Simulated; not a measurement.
# How long does CCSD(T) take for SiH3F?

SiH3F has 5 atoms, and is taken here with a charge of +1 and with spin multiplicity 2. A run at the CCSD(T)/def2-TZVPP level (115 basis functions) needed 16 s, on 1 thread of an Arm Neoverse V2. Every run below took under a minute.

Neighbour distances: Si–F 1.58 Å, Si–H 1.48 Å. No bond of normal length joins SiH2F and H, which come within 1.86 Å. Single points, run with an electronic-structure code. Settings: def2-TZVPP (115 functions); unrestricted. Each run used 1 thread of an Arm Neoverse V2.

| Method | Energy (hartree) | Correlation energy (hartree) | Wall time | Notes |
| --- | --- | --- | --- | --- |
| PBE | −390.56389 | – | 1.8 s |  |
| SVWN5 | −388.99053 | – | 1.0 s |  |
| r²SCAN | −390.74498 | – | 4.2 s |  |
| HF | −389.82938 | – | 1.0 s |  |
| B3LYP | −390.83667 | – | 2.1 s |  |
| PBE0-D4 | −390.59124 | – | 2.0 s |  |
| ωB97M-V | −390.75178 | – | 6.9 s |  |
| B2PLYP | −390.63694 | – | 4.5 s | 6 frozen orbitals |
| MP2 | −390.18357 | −0.35418 | 1.3 s | 6 frozen orbitals |
| RPA@PBE | −390.40014 | −0.61012 | 3.9 s | 6 frozen orbitals |
| CCSD(T) | −390.21137 | −0.38199 | 16 s | 6 frozen orbitals |

No ratio to PBE is drawn for the higher levels, because of different settings or searches for a lower state. MP2 gives 93 % of the correlation energy of CCSD(T).

The CCSD(T) run was launched with `dft run job.yaml --threads 1 --pin off --max-ram 3480MiB --events-out events.jsonl --progress --plain --runs-dir runs`.

Times are wall-clock times, each measured once on a host shared with other jobs, which makes it rough. The program was a development build of December 2026, and later builds may differ in speed. Unless noted, its times include a search for a lower state from other starts. The results hold for the settings shown, and need not be converged.
